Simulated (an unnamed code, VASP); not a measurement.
Zn18SeS17: results and run times by method

The system is a supercell of composition Zn18SeS17. A run at the r²SCAN level (36 atoms, 3×3×1 k mesh) finished in 33 min in VASP, with 1 MPI rank on an Intel Xeon Platinum 8488C (Sapphire Rapids).

Starting cell: 36 atoms, edges of 6.603, 6.603 and 18.690 Å, angles of 90°, 90° and 120°, 19.60 Å³ per atom. Relaxation of the atoms, computed with the unnamed code. Further output: populations and field gradients. Settings: plane waves to 420 eV with PAW; a 3×3×1 k mesh; no spin polarisation; PBE. Result: gap 2.11 eV.

Cell: 36 atoms, edges of 6.603, 6.603 and 18.690 Å, angles of 90°, 90° and 120°, 19.60 Å³ per atom. Its atoms' positions may differ from those above. Single point with forces, stress and field gradients, computed with VASP 6.6.1. Settings: plane waves to 440 eV with PAW (S, Se, Zn); a 3×3×1 k mesh; no spin polarisation. r²SCAN took 33 min with 1 MPI rank on an Intel Xeon Platinum 8488C (Sapphire Rapids). Result: gap 2.68 eV, pressure 0.4 GPa, largest force 0.038 eV/Å.

The time of r²SCAN includes a first step with PBE, which took 11 min.

Each step of the r²SCAN run was launched with:
    mpirun -np 1 vasp_std > vasp.out

Each time is the wall time of a single run on a shared host, where other jobs can slow it. Gaps lie between the cell's highest filled and lowest empty level on the k mesh. The results hold for the settings shown, and need not be converged.
